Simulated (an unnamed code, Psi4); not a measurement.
C4H10O at 3 levels of theory: results, times and hardware

C4H10O (SMILES CCCCO) has 15 atoms, and is taken here as neutral and with spin multiplicity 3, which need not be its ground state. A run at the B3LYP/6-31G* level (95 basis functions) took 29 s in the unnamed code, on 1 thread of an Arm Neoverse V2.

Neighbour distances: C–O 1.41 Å, C–C 1.52 Å, O–H 0.96 Å, C–H 1.09 to 1.10 Å. Single points, computed with the unnamed code. Settings: unrestricted. Each run used 1 thread of an Arm Neoverse V2.

Method  Basis                  Energy (hartree)  Wall time
HF      3-21G (65 functions)   −230.58443        1.8 s
B3LYP   6-31G* (95 functions)  −233.38444        29 s

No ratio is drawn from the two times, since the runs differ in settings.

The geometry is the same as above. Single point with forces, run with Psi4 1.11. Settings: 6-31G* (90 functions); unrestricted BLYP. Result: energy −233.25691 hartree, dipole 3.25 D.

The B3LYP/6-31G* run was launched with:
    dft run run.yaml --threads 1 --pin off --max-ram 3480MiB --events-out events.jsonl --progress --plain --runs-dir runs

Each time is the wall time of a single run on a shared host, where other jobs can slow it. The times of the unnamed code are those of a development build of December 2026. Unless noted, its times include a search for a lower state from other starts. The results hold for the settings shown, and need not be converged.
